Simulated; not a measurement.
# C4H6B2: results and run times by method

C4H6B2 (SMILES BC1=CC=CB1) has 12 atoms, and is taken here as neutral and with spin multiplicity 1. A run at the CCSD(T)/def2-SVP level (114 basis functions) needed 10 s, on 2 threads of an Intel Xeon Platinum 8375C (Ice Lake). Every run below took under a minute.

Neighbour distances: C–C 1.36 to 1.50 Å, B–C 1.53 to 1.60 Å, C–H 1.10 to 1.11 Å, B–H 1.21 to 1.22 Å. Single points, computed with an electronic-structure code. Hardware for each run: 2 threads of an Intel Xeon Platinum 8375C (Ice Lake).
- MP2 (def2-TZVPP, 270 functions; 6 frozen orbitals): 6.6 s; energy −205.14605 hartree, correlation energy −0.81055 hartree
- CCSD(T) (def2-SVP, 114 functions; 6 frozen orbitals): 10 s; energy −204.87143 hartree, correlation energy −0.75604 hartree

No ratio is drawn from the two times, since the runs differ in settings.

Another geometry was used too. Neighbour distances: C–C 1.34 to 1.47 Å, B–C 1.53 to 1.59 Å, C–H 1.08 Å, B–H 1.16 to 1.17 Å. Single point, computed with an electronic-structure code. Settings: def2-SVP (114 functions); no search from other starts. r²SCAN-D4 took 1.4 s on 2 threads of an Intel Xeon Platinum 8375C (Ice Lake). Result: energy −205.35976 hartree, HOMO–LUMO gap 2.07 eV.

The CCSD(T)/def2-SVP run was launched with `dft run input.yaml --threads 2 --pin off --max-ram 5220MiB --events-out events.jsonl --progress --plain --runs-dir runs`.

Times are wall-clock times, each measured once on a shared host, where other jobs can slow it. The times of the program are those of a development build of December 2026. Unless noted, its times include a search for a lower state from other starts. The results hold for the settings shown, and need not be converged.
